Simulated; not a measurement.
# CHNSi: results and run times by method

CHNSi has 4 atoms, and is taken here with a charge of +1 and with spin multiplicity 2. A run at the CCSD(T)/def2-QZVPP level (214 basis functions) needed 59 s, on 4 threads of an Arm Neoverse V1. Every run below took under five minutes.

Neighbour distances: Si–N 2.10 Å, Si–C 1.95 Å, C–N 1.24 Å, N–H 1.01 Å. Single points, computed with an electronic-structure code.

| Method | Basis | Energy (hartree) | Correlation energy (hartree) | Wall time | Hardware | Notes |
| --- | --- | --- | --- | --- | --- | --- |
| PBE | cc-pVDZ (51 functions) | −382.28193 | – | 5.5 s | 1 thread, Intel Xeon at 2.5 GHz | unrestricted |
| r²SCAN | cc-pVDZ (51 functions) | −382.45348 | – | 11 s | 1 thread, Intel Xeon at 2.5 GHz | unrestricted |
| HF | cc-pVDZ (51 functions) | −381.46068 | – | 5.5 s | 1 thread, Intel Xeon at 2.5 GHz | unrestricted |
| B3LYP | cc-pVDZ (51 functions) | −382.55590 | – | 4.0 s | 1 thread, Intel Xeon at 2.5 GHz | unrestricted |
| HSE06 | cc-pVDZ (51 functions) | −382.29392 | – | 4.3 s | 1 thread, Intel Xeon at 2.5 GHz | unrestricted |
| ωB97M-V | cc-pVDZ (51 functions) | −382.49862 | – | 12 s | 1 thread, Intel Xeon at 2.5 GHz | unrestricted |
| B2PLYP | cc-pVDZ (51 functions) | −382.32613 | – | 6.0 s | 1 thread, Intel Xeon at 2.5 GHz | 7 frozen orbitals; unrestricted |
| RPA@PBE | cc-pVDZ (51 functions) | −381.98025 | −0.54712 | 8.5 s | 1 thread, Intel Xeon at 2.5 GHz | 7 frozen orbitals; unrestricted |
| MRCISD+Q(9,9) | cc-pVDZ (51 functions) | −381.83032 | – | 48 s | 1 thread, Intel Xeon at 2.5 GHz | frozen core; restricted open-shell |
| CCSD(T) | cc-pVDZ (51 functions) | −381.83161 | −0.37092 | 18 s | 1 thread, Intel Xeon at 2.5 GHz | 7 frozen orbitals; unrestricted |
| CCSD(T) | def2-TZVPP (118 functions) | −381.93626 | −0.44127 | 18 s | 1 × NVIDIA H100 + 2 threads, AMD EPYC 7R13 (Zen 3) | 7 frozen orbitals; unrestricted |
| CCSD(T) | def2-QZVPP (214 functions) | −381.97209 | −0.46510 | 59 s | 4 threads, Arm Neoverse V1 | 7 frozen orbitals; unrestricted |
| BCCD(T) | cc-pVDZ (51 functions) | −381.83176 | −0.37108 | 20 s | 1 thread, Intel Xeon at 2.5 GHz | 7 frozen orbitals; unrestricted |
| CCSDT(Q) | cc-pVDZ (51 functions) | −381.83439 | −0.37370 | 2.2 min | 1 thread, Intel Xeon at 2.5 GHz | 7 frozen orbitals; unrestricted |

No ratio to PBE/cc-pVDZ is drawn for the higher levels, because of different hardware or settings or searches for a lower state. CCSDT(Q)/cc-pVDZ lies 2.78 millihartree below CCSD(T)/cc-pVDZ. A busy host probably lengthened the run of HF/cc-pVDZ.

The CCSD(T)/def2-QZVPP run was launched with `dft run in.yaml --threads 4 --pin off --events-out ev --progress --plain --max-ram 9574MiB`.

Each time is the wall time of a single run on a host shared with other jobs, which makes it rough. Other jobs may have used the GPU too. The times of the program are those of a development build of December 2026. Unless noted, its times include a search for a lower state from other starts. The results hold for the settings shown, and need not be converged.
